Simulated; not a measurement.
What LDA and B3LYP cost for BNH4O

BNH4O has 7 atoms, and is taken here as neutral and with spin multiplicity 1. A geometry optimisation at the B3LYP-D4/def2-SVP level (62 basis functions) needed 26 s, on 1 thread of an Arm Neoverse V2. Every run below took under a minute.

Neighbour distances at the start: B–O 1.27 Å, O–H 1.06 Å, N–H 1.02 to 1.04 Å. No bond of normal length joins BHO and NH3, which come within 1.51 Å. Geometry optimisation, run with an electronic-structure code. Settings: def2-SVP (62 functions). B3LYP-D4 took 26 s on 1 thread of an Arm Neoverse V2. Result: energy −157.10480 hartree, dipole 8.10 D.

Neighbour distances at the start: B–O 1.30 Å, O–H 0.98 Å, N–H 1.03 to 1.04 Å. No bond of normal length joins BHO and NH3, which come within 2.39 Å. Geometry optimisation, computed with an electronic-structure code. Settings: def2-SVP (62 functions). LDA took 7.1 s on 1 thread of an Arm Neoverse V1. Result: energy −155.75839 hartree, dipole 3.66 D.

The B3LYP-D4 run was launched with:
    dft run input.yaml --threads 1 --pin off --max-ram 2048MiB --backend cpu --events-out ev --progress --plain --runs-dir out

Each time is the wall time of a single run on a shared host, where other jobs can slow it. The program was a development build of December 2026, and later builds may differ in speed. Unless noted, its times include a search for a lower state from other starts. Results belong to these settings; their convergence is not shown here.
